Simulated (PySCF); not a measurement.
# What ωB97X-D and PBE0 cost for C8H5ClS

C8H5ClS (SMILES Clc1cccc2sccc12) has 15 atoms, and is taken here as neutral and with spin multiplicity 1. An NMR calculation at the PBE0/pcSseg-1 level (209 basis functions) needed 67 s in PySCF, on 1 thread of an Arm Neoverse N1.

Neighbour distances: C–Cl 1.73 Å, C–S 1.73 to 1.74 Å, C–C 1.36 to 1.43 Å, C–H 1.09 Å. TDDFT calculation with polarisability, computed with PySCF 2.14.0 (with in-house routines). Settings: def2-SVPD (254 functions); density fitting; continuum solvent, methanol. ωB97X-D (6 singlets) took 1.8 min on 1 thread of an Arm Neoverse N1. Result: lowest singlet excitation 4.74 eV, HOMO–LUMO gap 8.67 eV.

The geometry is the same as above. NMR calculation with field gradients, run with PySCF 2.14.0 (with in-house routines). Settings: pcSseg-1 (209 functions); density fitting; continuum solvent, methanol. PBE0 took 67 s on 1 thread of an Arm Neoverse N1. Result: mean C shielding 49.3 ppm, mean H shielding 23.41 ppm, HOMO–LUMO gap 5.39 eV.

Times are wall-clock times, each measured once on a host shared with other jobs, which makes it rough. The results hold for the settings shown, and need not be converged.
